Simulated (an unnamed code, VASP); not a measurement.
# Na2ZnSe2: results and run times by method

The system is a crystal of composition Na2ZnSe2. A relaxation of cell and atoms at the r²SCAN+rVV10 level (5 atoms, 8×8×8 k mesh) needed 3.1 min in the unnamed code, on 2 threads of an AMD EPYC (Zen 3).

Starting cell: 5 atoms, space group I4/mmm, edges of 8.290 Å, angles of 150.5°, 150.5° and 42.2°, 27.60 Å³ per atom. Relaxation of cell and atoms, computed with the unnamed code. Settings: plane waves to 500 eV with PAW; an 8×8×8 k mesh; no spin polarisation. r²SCAN+rVV10 took 3.1 min on 2 threads of an AMD EPYC (Zen 3). Result: relaxed volume 27.38 Å³/atom, gap 1.79 eV.

The cell is the same as at the start above. Single point with forces and stress, run with VASP 6.6.1. Settings: plane waves to 500 eV with PAW (Na_pv, Se, Zn); an 8×8×8 k mesh; no spin polarisation. PBEsol result: gap 1.34 eV, pressure 0.1 GPa, largest force 0.044 eV/Å.

The r²SCAN+rVV10 run was launched with `dft run input.yaml --threads 2 --pin off --max-ram 2211MiB --backend cpu --events-out ev --progress --plain --runs-dir out`.

Times are wall-clock times, each measured once on a shared host, where other jobs can slow it. The times of the unnamed code are those of a development build of December 2026. Gaps are read on the k mesh, which can miss the band edges. Results belong to these settings; their convergence is not shown here.
